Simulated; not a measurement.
# C2H8BMgS at 2 levels of theory: results, times and hardware

C2H8BMgS has 13 atoms, and is taken here with a charge of +1 and with spin multiplicity 1. A run at the r²SCAN-D4/def2-SVP level (118 basis functions) finished in 2.4 s, on 2 threads of an Arm Neoverse V2. Every run below took under ten seconds.

Neighbour distances include: C–S 1.85 Å, B–S 1.94 Å, Mg–C 2.48 Å, Mg–B 2.27 Å. Single points, computed with an electronic-structure code. Hardware for each run: 2 threads of an Arm Neoverse V2.
- r²SCAN-D4 (def2-SVP, 118 functions; no search from other starts): 2.4 s; energy −703.48286 hartree
- HF (STO-3G, 41 functions): 0.16 s; energy −694.00419 hartree

No cost ratio is given, since the runs differ in settings.

The r²SCAN-D4/def2-SVP run was launched with `dft run input.yaml --threads 2 --pin off --max-ram 4350MiB --events-out events.jsonl --progress --plain --runs-dir runs`.

Each time is the wall time of a single run on a host shared with other jobs, which makes it rough. The program was a development build of December 2026, and later builds may differ in speed. Unless noted, its times include a search for a lower state from other starts. Results belong to these settings; their convergence is not shown here.
